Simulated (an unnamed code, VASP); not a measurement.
# B3Sb2As at 4 levels of theory: results, times and hardware

The system is a crystal of composition B3Sb2As. A run at the HSE06 level (6 atoms, 6×6×2 k mesh) needed 29 s in the unnamed code, on 4 threads of an AMD EPYC 9R45 (Zen 5).

Cell: 6 atoms, space group P3m1, edges of 3.610, 3.610 and 8.844 Å, angles of 90°, 90° and 120°, 16.64 Å³ per atom. Single points with forces, stress and bands on a path, computed with the unnamed code. Settings: no spin polarisation. Each one ran with 4 threads of an AMD EPYC 9R45 (Zen 5).

| Method | Basis | k mesh | Gap (eV) | Pressure (GPa) | Largest force (eV/Å) | Wall time | Notes |
| --- | --- | --- | --- | --- | --- | --- | --- |
| PBE | PAW, 420 eV | 12×12×4 | 0.75 | 1.6 | 0.070 | 3.0 s | also fields on a grid |
| r²SCAN | PAW, 500 eV | 12×12×4 | 0.87 | 0.0 | 0.001 | 4.1 s |  |
| HSE06 | PAW, 420 eV | 6×6×2 | 1.31 | −1.4 | 0.033 | 29 s |  |
| PBE0 | PAW, 420 eV | 6×6×2 | 1.97 | −1.5 | 0.038 | 30 s | also fields on a grid |

No ratio to PBE is drawn for r²SCAN, HSE06 or PBE0, since the runs differ in settings.

The cell is the same as above. Single points with forces and stress, run with VASP 6.6.1. Settings: no spin polarisation.

| Method | Basis | k mesh | Gap (eV) | Pressure (GPa) | Largest force (eV/Å) |
| --- | --- | --- | --- | --- | --- |
| PBE | PAW (As, B, Sb), 500 eV | 12×12×4 | 0.74 | 2.1 | 0.083 |
| r²SCAN | PAW (As, B, Sb), 550 eV | 12×12×4 | 0.87 | 0.4 | 0.047 |
| PBE0 | PAW (As, B, Sb), 420 eV | 6×6×2 | 2.02 | −2.1 | 0.066 |

Starting cell: 6 atoms, space group P3m1, edges of 3.628, 3.628 and 8.886 Å, angles of 90°, 90° and 120°, 16.88 Å³ per atom. Relaxation of cell and atoms, run with the unnamed code. Settings: plane waves to 500 eV with PAW; a 12×12×4 k mesh; no spin polarisation. r²SCAN took 15 s on 4 threads of an AMD EPYC 9R45 (Zen 5). Result: relaxed volume 16.64 Å³/atom, gap 0.87 eV.

The HSE06 run was launched with `dft run input.yaml --threads 4 --pin off --max-ram 6451MiB --backend cpu --events-out ev --progress --plain --runs-dir out`.

Times are wall-clock times, each measured once on a host shared with other jobs, which makes it rough. The times of the unnamed code are those of a development build of December 2026. Gaps are read on the k mesh, which can miss the band edges. The results hold for the settings shown, and need not be converged.
